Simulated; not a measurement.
# How long does PBE0 take for In2Ga2P4?

In2Ga2P4 has 8 atoms, and is taken here with a charge of −1 and with spin multiplicity 2. A run at the PBE0-D4/def2-SVP level (188 basis functions) took 22 s, on 4 threads of an Arm Neoverse V1. Every run below took under five minutes.

Neighbour distances: In–P 2.73 to 3.10 Å, Ga–P 2.59 to 2.72 Å, P–P 2.22 to 2.29 Å. Single points, run with an electronic-structure code. Settings: def2-SVP (188 functions); unrestricted; no search from other starts; core potential. Hardware for each run: 4 threads of an Arm Neoverse V1.

| Method | Energy (hartree) | Wall time | Notes |
| --- | --- | --- | --- |
| PBE-D4 | −5593.55286 | 11 s | started from an earlier run |
| LC-ωPBE | −5593.71312 | 45 s | started from an earlier run |
| PBE0-D4 | −5593.71008 | 22 s |  |

No ratio to PBE-D4 is drawn for LC-ωPBE or PBE0-D4, because of different settings or a start from an earlier run. The highest filled level lies above zero in at least one run, where the extra charge is then held only by the finite basis.

The starting geometry is the same as above. Geometry optimisation, computed with an electronic-structure code. Settings: def2-SVPD (236 functions); unrestricted; no search from other starts; core potential. r²SCAN-D4 took 2.7 min on 4 threads of an Arm Neoverse V1. Result: energy −5594.76783 hartree.

The PBE0-D4/def2-SVP run was launched with `dft run in.yaml --threads 4 --pin off --events-out ev --progress --plain --max-ram 4787MiB`.

Times are wall-clock times, each measured once on a host shared with other jobs, which makes it rough. The program was a development build of December 2026, and later builds may differ in speed. The results hold for the settings shown, and need not be converged.
